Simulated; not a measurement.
# How long does CCSD(T) take for C3H3O?

C3H3O (SMILES C#C[CH+]O) has 7 atoms, and is taken here with a charge of +1 and with spin multiplicity 1. A run at the CCSD(T)/def2-TZVPP level (166 basis functions) took 34 s, on 2 threads of an Arm Neoverse V1. Every run below took under a minute.

Neighbour distances: C–O 1.27 Å, C–C 1.21 to 1.38 Å, O–H 0.98 Å, C–H 1.07 to 1.09 Å. Single points, computed with an electronic-structure code. Settings: def2-TZVPP (166 functions). Each run used 2 threads of an Arm Neoverse V1.
- PBE-D4: 1.6 s; energy −190.80867 hartree
- r²SCAN-D4: 3.2 s; energy −190.92447 hartree
- B3LYP-D4: 2.2 s; energy −191.04095 hartree
- PBE0-D4: 2.1 s; energy −190.80806 hartree, HOMO–LUMO gap 5.57 eV
- ωB97M-V: 6.0 s; energy −190.96208 hartree
- CCSD(T) (4 frozen orbitals): 34 s; energy −190.64507 hartree, correlation energy −0.71721 hartree

With matching settings and hardware, r²SCAN-D4 took about 2.0 times as long as PBE-D4, ωB97M-V about 3.9 times and CCSD(T) about 22 times.

The CCSD(T) run was launched with `dft run in.yaml --threads 2 --pin off --events-out ev --progress --plain --max-ram 4352MiB`.

Each time is the wall time of a single run on a shared host, where other jobs can slow it. The program was a development build of December 2026, and later builds may differ in speed. Unless noted, its times include a search for a lower state from other starts. The results hold for the settings shown, and need not be converged.
